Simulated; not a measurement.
# How long does r²SCAN take for MoRu3?

The system is a crystal of composition MoRu3. A relaxation of cell and atoms at the r²SCAN level (8 atoms, 6×6×8 k mesh) took 85 s, on 2 threads of an Arm Neoverse V2.

Starting cell: 8 atoms, space group P6_3/mmc, edges of 5.464, 5.464 and 4.342 Å, angles of 90°, 90° and 120°, 14.03 Å³ per atom. Relaxations of cell and atoms, run with an electronic-structure code. Settings: no spin polarisation.

| Method | Basis | k mesh | Relaxed volume (Å³/atom) | Gap (eV) | Wall time | Hardware |
| --- | --- | --- | --- | --- | --- | --- |
| PBE | PAW, 420 eV | 6×6×4 | 14.23 | none | 35 s | 1 thread, Arm Neoverse V2 |
| r²SCAN | PAW, 500 eV | 6×6×8 | 13.97 | none | 85 s | 2 threads, Arm Neoverse V2 |

No cost ratio is given, since the runs differ in hardware and settings.

The r²SCAN run was launched with `dft run input.yaml --threads 2 --pin off --max-ram 5120MiB --backend cpu --events-out ev --progress --plain --runs-dir out`.

Each time is the wall time of a single run on a shared host, where other jobs can slow it. The program was a development build of December 2026, and later builds may differ in speed. Results belong to these settings; their convergence is not shown here.
